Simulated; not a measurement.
# What PBEsol and HSE06 cost for Cd7ZnTe8

The system is a periodic cell of composition Cd7ZnTe8. A run at the HSE06 level (64 atoms, 1×1×1 shifted k mesh) finished in 2.0 min, on one NVIDIA H100 GPU and 4 threads of an AMD EPYC 7R13 (Zen 3).

Cell: 64 atoms, edges of 12.869 Å, angles of 90°, 33.30 Å³ per atom. Single point with forces, populations and analysis of states, run with an electronic-structure code. Settings: plane waves to 420 eV with PAW; a 1×1×1 shifted k mesh; no spin polarisation; symmetry off. HSE06 took 2.0 min on one NVIDIA H100 GPU and 4 threads of an AMD EPYC 7R13 (Zen 3). Result: gap 2.64 eV, largest force 0.051 eV/Å.

Starting cell: 64 atoms, space group P1, edges of 12.877 Å, angles of 90°, 33.36 Å³ per atom. Relaxation of the atoms and part of the cell, computed with an electronic-structure code. Further output: populations. Settings: plane waves to 420 eV with PAW; a 1×1×1 shifted k mesh; no spin polarisation; symmetry off. PBEsol took 14 s on one NVIDIA H100 GPU and 4 threads of an AMD EPYC 7R13 (Zen 3). Result: relaxed volume 33.30 Å³/atom, gap 1.72 eV.

The HSE06 run was launched with `dft run in.yaml --threads 4 --pin off --max-ram 42750MiB --runs-dir r --events-out ev --progress --plain --backend cuda --devices 0, --max-vram 37GiB`.

Times are wall-clock times, each measured once on a shared host, where other jobs can slow it. Other jobs may have used the GPU too. The times of the program are those of a development build of December 2026. Gaps are read on the k mesh, which can miss the band edges. The results hold for the settings shown, and need not be converged.
